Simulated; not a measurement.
# Timings for C4H5B2F: HF and r²SCAN

C4H5B2F (SMILES BC1=CC=C(F)B1) has 12 atoms, and is taken here as neutral and with spin multiplicity 1. A run at the r²SCAN-D4/def2-SVP level (123 basis functions) needed 1.3 s, on 2 threads of an Intel Xeon 6975P-C (Granite Rapids). Every run below took under ten seconds.

Neighbour distances include: C–F 1.35 Å, C–C 1.34 to 1.47 Å, B–C 1.54 to 1.58 Å, C–H 1.08 Å. Single points, run with an electronic-structure code. Hardware for each run: 2 threads of an Intel Xeon 6975P-C (Granite Rapids).
- r²SCAN-D4 (def2-SVP, 123 functions; no search from other starts): 1.3 s; energy −304.48198 hartree, HOMO–LUMO gap 1.81 eV
- HF (STO-3G, 40 functions): 0.16 s; energy −299.23316 hartree

No ratio is drawn from the two times, since the runs differ in settings.

The r²SCAN-D4/def2-SVP run was launched with `dft run input.yaml --threads 2 --pin off --max-ram 5220MiB --events-out events.jsonl --progress --plain --runs-dir runs`.

Times are wall-clock times, each measured once on a shared host, where other jobs can slow it. The times of the program are those of a development build of December 2026. Unless noted, its times include a search for a lower state from other starts. The results hold for the settings shown, and need not be converged.
